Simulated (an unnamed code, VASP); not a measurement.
# The cost of calculations on LuTl3

The system is a crystal of composition LuTl3.

Starting cell: 4 atoms, space group Pm-3m, edges of 4.688 Å, angles of 90°, 25.76 Å³ per atom. Relaxations of cell and atoms, computed with the unnamed code. Settings: a 10×10×10 k mesh; no spin polarisation. Each one ran with 1 thread of an Arm Neoverse V1.

| Method | Basis | Relaxed volume (Å³/atom) | Gap (eV) | Wall time |
| --- | --- | --- | --- | --- |
| PBE | PAW, 420 eV | 27.00 | none | 74 s |
| r²SCAN | PAW, 500 eV | 25.88 | none | 1.9 min |

No ratio is drawn from the two times, since the runs differ in settings.

Another cell: 4 atoms, space group Pm-3m, edges of 4.709 Å, angles of 90°, 26.10 Å³ per atom. Single point, computed with VASP 6.6.1. Settings: plane waves to 520 eV with PAW (Lu, Tl_d); a 2×2×2 k mesh; no spin polarisation. PBE0 result: no gap, pressure −3.2 GPa.

PBE0 includes a first step with PBE.

Each step of the PBE0 run was launched with `mpirun -np 1 vasp_std > vasp.out`.

Each time is the wall time of a single run on a shared host, where other jobs can slow it. The times of the unnamed code are those of a development build of December 2026. The 2×2×2 mesh is coarse, and a denser one would cost more. Results belong to these settings; their convergence is not shown here.
